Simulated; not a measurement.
# C30H16 at 3 levels of theory: results, times and hardware

C30H16 has 46 atoms, and is taken here with a charge of −1 and with spin multiplicity 2. A run at the B3LYP-D4/def2-TZVP level (1026 basis functions) finished in 14 s, on one NVIDIA H100 GPU and 2 threads of an AMD EPYC 7R13 (Zen 3), building on an earlier run.

Neighbour distances: C–C 1.38 to 1.47 Å, C–H 1.09 Å. Single points, computed with an electronic-structure code. Settings: def2-TZVP (1026 functions); unrestricted; no search from other starts; density fitting. Hardware for each run: one NVIDIA H100 GPU and 2 threads of an AMD EPYC 7R13 (Zen 3).
- PBE-D4 (started from an earlier run): 10 s; energy −1151.99858 hartree
- B3LYP-D4 (started from an earlier run): 14 s; energy −1153.50299 hartree
- PBE0-D4: 12 s; energy −1152.07972 hartree

No ratio to PBE-D4 is drawn for B3LYP-D4 or PBE0-D4, because of different settings or a start from an earlier run.

The B3LYP-D4 run was launched with `dft run in.yaml --threads 2 --pin off --events-out ev --progress --plain --max-ram 22528MiB --backend cuda --devices 0, --max-vram 18GiB`.

Each time is the wall time of a single run on a host shared with other jobs, which makes it rough. Other jobs may have used the GPU too. The program was a development build of December 2026, and later builds may differ in speed. Results belong to these settings; their convergence is not shown here.
